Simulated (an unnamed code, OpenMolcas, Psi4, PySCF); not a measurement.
BNH3: results and run times by method

BNH3 has 5 atoms, and is taken here with a charge of +1 and with spin multiplicity 1. A run at the CCSD(T)/def2-TZVPP level (104 basis functions) needed 13 s in the unnamed code, on 1 thread of an Arm Neoverse V1.

Neighbour distances: B–N 1.33 Å, N–H 1.00 Å, B–H 1.20 to 1.21 Å. Single points, computed with the unnamed code. Each one ran with 1 thread of an Arm Neoverse V1.

Method    Basis                       Energy (hartree)  Correlation energy (hartree)  HOMO–LUMO gap (eV)  Wall time  Notes
PBE       def2-TZVPP (104 functions)  −80.89190         –                             1.54                3.6 s
revPBE    def2-TZVPP (104 functions)  −80.98432         –                             1.54                3.6 s
r²SCAN    def2-TZVPP (104 functions)  −80.94602         –                             2.02                5.7 s
HF        def2-TZVPP (104 functions)  −80.48472         –                             12.98               2.0 s
B3LYP     def2-TZVPP (104 functions)  −81.00534         –                             3.75                3.9 s
PBE0      def2-TZVPP (104 functions)  −80.88724         –                             4.27                3.9 s
ωB97M-V   def2-TZVPP (104 functions)  −80.95269         –                             9.17                23 s
B2PLYP    def2-TZVPP (104 functions)  −80.92176         –                             –                   6.0 s      2 frozen orbitals
MP2       def2-TZVPP (104 functions)  −80.75932         −0.27460                      –                   2.5 s      2 frozen orbitals
RPA@PBE   def2-TZVPP (104 functions)  −80.98134         −0.53795                      –                   8.1 s      2 frozen orbitals
CCSD(T)   def2-TZVPP (104 functions)  −80.81649         −0.33177                      –                   13 s       2 frozen orbitals
CCSDT     STO-3G (13 functions)       −79.61415         −0.14132                      –                   0.18 s     2 frozen orbitals
CCSDT(Q)  STO-3G (13 functions)       −79.61478         −0.14196                      –                   0.20 s     2 frozen orbitals
CCSDTQ    STO-3G (13 functions)       −79.61482         −0.14199                      –                   1.8 s      2 frozen orbitals
full CI   STO-3G (13 functions)       −79.61487         –                             –                   1.0 s      2 frozen orbitals

On like hardware and at like settings, r²SCAN/def2-TZVPP took about 1.6 times as long as PBE/def2-TZVPP, and ωB97M-V/def2-TZVPP about 6.5 times. No ratio to PBE/def2-TZVPP is drawn for some of the others, because of different settings or searches for a lower state. MP2/def2-TZVPP gives 83 % of the correlation energy of CCSD(T)/def2-TZVPP. The T1 diagnostic reaches 0.069, so coupled cluster is less dependable here than usual.

The geometry is the same as above. Single points, computed with OpenMolcas 26.06.

Method   Basis                       Energy (hartree)  Correlation energy (hartree)  HOMO–LUMO gap (eV)  Hardware                                        Notes
PBE      def2-TZVPP (104 functions)  −80.89190         –                             1.54                1 thread, Intel Xeon 6975P-C (Granite Rapids)
r²SCAN   def2-TZVPP (104 functions)  −80.94603         –                             2.02                1 thread, Intel Xeon 6975P-C (Granite Rapids)
HF       def2-TZVPP (104 functions)  −80.48472         –                             12.98               1 thread, Intel Xeon 6975P-C (Granite Rapids)
B3LYP    def2-TZVPP (104 functions)  −81.00534         –                             3.75                1 thread, Intel Xeon 6975P-C (Granite Rapids)
B2PLYP   def2-TZVPP (104 functions)  −80.92176         –                             –                   1 thread, Intel Xeon 6975P-C (Granite Rapids)   2 frozen orbitals
MP2      def2-TZVPP (104 functions)  −80.75932         −0.27460                      –                   1 thread, Intel Xeon 6975P-C (Granite Rapids)   2 frozen orbitals
CISD     STO-3G (13 functions)       −79.59562         −0.12279                      –                   1 thread, Intel Xeon Platinum 8375C (Ice Lake)  2 frozen orbitals
CCSD(T)  def2-TZVPP (104 functions)  −80.81649         −0.33177                      –                   1 thread, Intel Xeon 6975P-C (Granite Rapids)   2 frozen orbitals; Cholesky decomposition

The geometry is the same as above. Single points, computed with Psi4 1.11.

Method      Basis                        Energy (hartree)  Correlation energy (hartree)  HOMO–LUMO gap (eV)  Hardware                                                Notes
ωB97M-V     def2-TZVPP (104 functions)   −80.95269         –                             9.17                1 thread, Intel Xeon Platinum 8375C (Ice Lake)
DSD-PBEP86  def2-TZVPP (104 functions)   −80.83003         –                             –                   1 thread, Intel Xeon at 2.5 GHz (Skylake/Cascade Lake)  2 frozen orbitals; density fitting for correlation
MP2         cc-pV(T+d)Z (102 functions)  −80.78585         −0.30373                      –                   1 thread, Intel Xeon 6975P-C (Granite Rapids)           no frozen orbitals; unrestricted; density fitting; density fitting for correlation; also forces
MP3         def2-TZVPP (104 functions)   −80.78179         −0.29707                      –                   1 thread, Intel Xeon at 2.5 GHz (Skylake/Cascade Lake)  2 frozen orbitals

No ratio to ωB97M-V/def2-TZVPP is drawn for DSD-PBEP86/def2-TZVPP, MP2/cc-pV(T+d)Z or MP3/def2-TZVPP, since the runs differ in hardware and settings.

The geometry is the same as above. Single points, run with PySCF 2.14.0. Settings: STO-6G (13 functions). Each run used 1 thread of an AMD EPYC 9R14 (Zen 4).

Method   Energy (hartree)  Correlation energy (hartree)  HOMO–LUMO gap (eV)  Notes
PBE      −80.64513         –                             1.51
r²SCAN   −80.70889         –                             2.02
PBE0     −80.64804         –                             4.42
B2PLYP   −80.62203         –                             –                   2 frozen orbitals
MP2      −80.34572         −0.09152                      –                   2 frozen orbitals
CISD     −80.37749         −0.12329                      –                   2 frozen orbitals
CCSD(T)  −80.39429         −0.14010                      –                   2 frozen orbitals
CCSDTQ   −80.39698         −0.14278                      –                   2 frozen orbitals

No ratio to PBE is drawn for the higher levels, because of a very short run. CCSDTQ lies 2.69 millihartree below CCSD(T). The T1 diagnostic reaches 0.070, so coupled cluster is less dependable here than usual.

The CCSD(T)/def2-TZVPP (unnamed code) run was launched with:
    dft run input.yaml --threads 1 --pin off --max-ram 3480MiB --events-out events.jsonl --progress --plain --runs-dir runs

Times are wall-clock times, each measured once on a host shared with other jobs, which makes it rough. The times of the unnamed code are those of a development build of December 2026. Unless noted, its times include a search for a lower state from other starts. The results hold for the settings shown, and need not be converged.
